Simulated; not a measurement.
# Timings for W16Cl: PBE, r²SCAN and more

The system is a slab of composition W16Cl. A run at the r²SCAN level (17 atoms, 5×6×1 k mesh) finished in 2.8 min, on 4 threads of an AMD EPYC 7R43 (Zen 3). Every run below took under five minutes.

Cell: 17 atoms, edges of 6.320, 5.473 and 23.203 Å, angles of 90°, 90° and 54.7°. Single points with forces, computed with an electronic-structure code. Settings: a 5×6×1 k mesh; no spin polarisation.
- PBE (plane waves to 420 eV with PAW): 42 s on 4 threads of an AMD EPYC 7R43 (Zen 3); no gap, largest force 0.706 eV/Å
- PBEsol (plane waves to 420 eV with PAW): 70 s on 4 threads of an AMD EPYC 7R43 (Zen 3); no gap, largest force 0.790 eV/Å
- r²SCAN (plane waves to 500 eV with PAW): 2.8 min on 4 threads of an AMD EPYC 7R43 (Zen 3); no gap, largest force 0.787 eV/Å
- r²SCAN (plane waves to 500 eV with PAW): 17 s on one NVIDIA H100 GPU and 2 threads of an AMD EPYC 7R13 (Zen 3); no gap, largest force 0.787 eV/Å

No ratio to PBE is drawn for r²SCAN (CPU) or r²SCAN (GPU), since the runs differ in hardware or settings. The forces show that the atoms are well away from equilibrium.

The r²SCAN (CPU) run was launched with `dft run input.yaml --threads 4 --pin off --max-ram 8192MiB --backend cpu --events-out ev --progress --plain --runs-dir out`.

Times are wall-clock times, each measured once on a host shared with other jobs, which makes it rough. Other jobs may have used the GPU too. The program was a development build of December 2026, and later builds may differ in speed. Results belong to these settings; their convergence is not shown here.
